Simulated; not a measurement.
C5H6BNO: results and run times by method

C5H6BNO (SMILES NB1C=CC=C1C=O) has 14 atoms, and is taken here as neutral and with spin multiplicity 1. A run at the CCSD(T)/def2-SVP level (142 basis functions) finished in 71 s, on 2 threads of an Intel Xeon at 2.7 GHz.

Neighbour distances include: C–O 1.22 Å, C–C 1.36 to 1.49 Å, B–N 1.38 Å, B–C 1.59 Å. Single points, run with an electronic-structure code. Each run used 2 threads of an Intel Xeon at 2.7 GHz.

Method   Basis                       Energy (hartree)  Correlation energy (hartree)  HOMO–LUMO gap (eV)  Dipole (D)  Wall time  Notes
PBE0     def2-SVPD (211 functions)   −348.33744        –                             4.18                2.86        9.9 s      also forces
MP2      def2-TZVPP (332 functions)  −348.28283        −1.30721                      –                   –           24 s       8 frozen orbitals
CCSD(T)  def2-SVP (142 functions)    −347.74685        −1.16331                      –                   –           71 s       8 frozen orbitals

No ratio to PBE0/def2-SVPD is drawn for MP2/def2-TZVPP or CCSD(T)/def2-SVP, since the runs differ in settings.

Another geometry was used too. Neighbour distances include: C–O 1.22 Å, C–C 1.34 to 1.46 Å, B–N 1.37 Å, B–C 1.58 to 1.59 Å. Single point, computed with an electronic-structure code. Settings: def2-SVP (142 functions); no search from other starts. r²SCAN-D4 took 2.9 s on 2 threads of an Intel Xeon at 2.7 GHz. Result: energy −348.52219 hartree, HOMO–LUMO gap 2.34 eV.

The CCSD(T)/def2-SVP run was launched with:
    dft run input.yaml --threads 2 --pin off --max-ram 5220MiB --events-out events.jsonl --progress --plain --runs-dir runs

Times are wall-clock times, each measured once on a shared host, where other jobs can slow it. The program was a development build of December 2026, and later builds may differ in speed. Unless noted, its times include a search for a lower state from other starts. The results hold for the settings shown, and need not be converged.
